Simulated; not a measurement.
# ZrIn2Se2S2: results and run times by method

The system is an interface cell of composition ZrIn2Se2S2. A run at the HSE06 level (7 atoms, 6×6×1 k mesh) finished in 4.1 min, on 2 threads of an Intel Xeon Platinum 8259CL (Cascade Lake). Every run below took under five minutes.

Cell: 7 atoms, edges of 3.817, 3.817 and 26.560 Å, angles of 90°, 90° and 120°. Single points with fields on a grid, computed with an electronic-structure code. Settings: plane waves to 420 eV with PAW (an earlier set); no spin polarisation. Each run used 2 threads of an Intel Xeon Platinum 8259CL (Cascade Lake).
- PBE (12×12×1 mesh; also forces): 29 s; gap 0.58 eV, largest force 0.096 eV/Å
- HSE06 (6×6×1 mesh): 4.1 min; gap 1.25 eV

No ratio is drawn from the two times, since the runs differ in settings.

The HSE06 run was launched with `dft run input.yaml --threads 2 --pin off --max-ram 5120MiB --backend cpu --events-out ev --progress --plain --runs-dir out`.

Each time is the wall time of a single run on a shared host, where other jobs can slow it. The program was a development build of December 2026, and later builds may differ in speed. Gaps lie between the cell's highest filled and lowest empty level on the k mesh. The results hold for the settings shown, and need not be converged.
